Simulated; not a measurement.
# Timings for GeNO: PBE, CCSDT(Q) and more

GeNO has 3 atoms, and is taken here as neutral and with spin multiplicity 6, which need not be its ground state. A run at the CCSDT(Q)/cc-pVDZ level (55 basis functions) needed 82 s, on 1 thread of an Arm Neoverse V1. Every run below took under five minutes.

Neighbour distances: Ge–O 1.65 Å, Ge–N 2.01 Å. Single points, computed with an electronic-structure code.

| Method | Basis | Energy (hartree) | Correlation energy (hartree) | Dipole (D) | Wall time | Hardware | Notes |
| --- | --- | --- | --- | --- | --- | --- | --- |
| PBE | cc-pVDZ (55 functions) | −2206.18821 | – | – | 13 s | 1 thread, Arm Neoverse V1 | unrestricted |
| r²SCAN | cc-pVDZ (55 functions) | −2206.57979 | – | 0.62 | 30 s | 1 thread, Arm Neoverse V1 | unrestricted; also forces |
| HF | cc-pVDZ (55 functions) | −2204.46668 | – | – | 4.1 s | 1 thread, Arm Neoverse V1 | unrestricted |
| B3LYP | cc-pVDZ (55 functions) | −2206.68769 | – | – | 8.5 s | 1 thread, Arm Neoverse V1 | unrestricted |
| HSE06 | cc-pVDZ (55 functions) | −2206.24177 | – | – | 12 s | 1 thread, Arm Neoverse V1 | unrestricted |
| ωB97M-V | cc-pVDZ (55 functions) | −2206.49651 | – | 0.79 | 46 s | 1 thread, Arm Neoverse V1 | unrestricted; also forces |
| B2PLYP | cc-pVDZ (55 functions) | −2206.11854 | – | – | 15 s | 1 thread, Arm Neoverse V1 | 16 frozen orbitals; unrestricted |
| MP2 | cc-pVDZ (55 functions) | −2204.75993 | −0.29326 | – | 5.5 s | 1 thread, Arm Neoverse V1 | 11 frozen orbitals; unrestricted |
| RPA@PBE | cc-pVDZ (55 functions) | −2204.93821 | −0.54837 | – | 18 s | 1 thread, Arm Neoverse V1 | 16 frozen orbitals; unrestricted |
| SC-NEVPT2(11,8) | cc-pVDZ (55 functions) | −2204.73015 | – | – | 25 s | 1 thread, Arm Neoverse V1 | frozen core; restricted open-shell; also forces |
| CCSD(T) | cc-pVDZ (55 functions) | −2204.79053 | −0.32385 | – | 28 s | 1 thread, Arm Neoverse V1 | 16 frozen orbitals; unrestricted; also forces |
| CCSD(T) | def2-TZVPP (110 functions) | −2204.96596 | −0.43786 | – | 25 s | 1 × NVIDIA H100 + 2 threads, AMD EPYC 7R13 (Zen 3) | 16 frozen orbitals; restricted open-shell |
| CCSDT(Q) | cc-pVDZ (55 functions) | −2204.79279 | −0.32611 | – | 82 s | 1 thread, Arm Neoverse V1 | 16 frozen orbitals; unrestricted |
| CCSDTQ | STO-3G (28 functions) | −2179.25434 | −0.05955 | – | 36 s | 1 thread, Arm Neoverse V1 | 16 frozen orbitals; unrestricted |

No ratio to PBE/cc-pVDZ is drawn for the higher levels, because of different hardware or settings or searches for a lower state. CCSDT(Q)/cc-pVDZ lies 2.26 millihartree below CCSD(T)/cc-pVDZ. A busy host probably lengthened the run of CCSD(T)/def2-TZVPP.

The CCSDT(Q)/cc-pVDZ run was launched with `dft run in.yaml --threads 1 --pin off --events-out ev --progress --plain --max-ram 2393MiB`.

Times are wall-clock times, each measured once on a shared host, where other jobs can slow it. Other jobs may have used the GPU too. The times of the program are those of a development build of December 2026. Unless noted, its times include a search for a lower state from other starts. Results belong to these settings; their convergence is not shown here.
